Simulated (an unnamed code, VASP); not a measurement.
Timings for LaSn23O47: PBE, HSE06 and more

The system is a supercell of composition LaSn23O47 with a charge of +1 per cell. A run at the HSE06 level (71 atoms, 1×1×1 k mesh) finished in 1.8 min in the unnamed code, on 8 threads of an Intel Xeon Platinum 8375C (Ice Lake).

Cell: 71 atoms, edges of 9.655, 9.655 and 9.714 Å, angles of 90°, 12.75 Å³ per atom. Single points with forces, computed with the unnamed code. Settings: no spin polarisation. Each run used 8 threads of an Intel Xeon Platinum 8375C (Ice Lake).

Method  Basis                         k mesh         Gap (eV)  Largest force (eV/Å)  Wall time
PBE     PAW (an earlier set), 420 eV  1×1×1 shifted  1.69      0.091                 12 s
r²SCAN  PAW (an earlier set), 500 eV  1×1×1          1.18      0.420                 14 s
HSE06   PAW (an earlier set), 420 eV  1×1×1          2.23      0.512                 1.8 min

No ratio to PBE is drawn for r²SCAN or HSE06, since the runs differ in settings.

The cell is the same as above. Single points with forces and stress, run with VASP 6.6.1. Settings: a 1×1×1 k mesh; no spin polarisation.

Method  Basis                      Largest force (eV/Å)  Hardware
PBE     PAW (La, O, Sn_d), 520 eV  0.087                 1 MPI rank, Intel Xeon
r²SCAN  PAW (La, O, Sn_d), 580 eV  0.272                 1 × NVIDIA H100 + 1 MPI rank, AMD EPYC 7R13 (Zen 3)

The HSE06 run was launched with:
    dft run input.yaml --threads 8 --pin off --max-ram 19783MiB --backend cpu --events-out ev --progress --plain --runs-dir out

Each time is the wall time of a single run on a shared host, where other jobs can slow it. The unnamed code was a development build of December 2026, and later builds may differ in speed. Gaps lie between the cell's highest filled and lowest empty level on the k mesh. The results hold for the settings shown, and need not be converged.
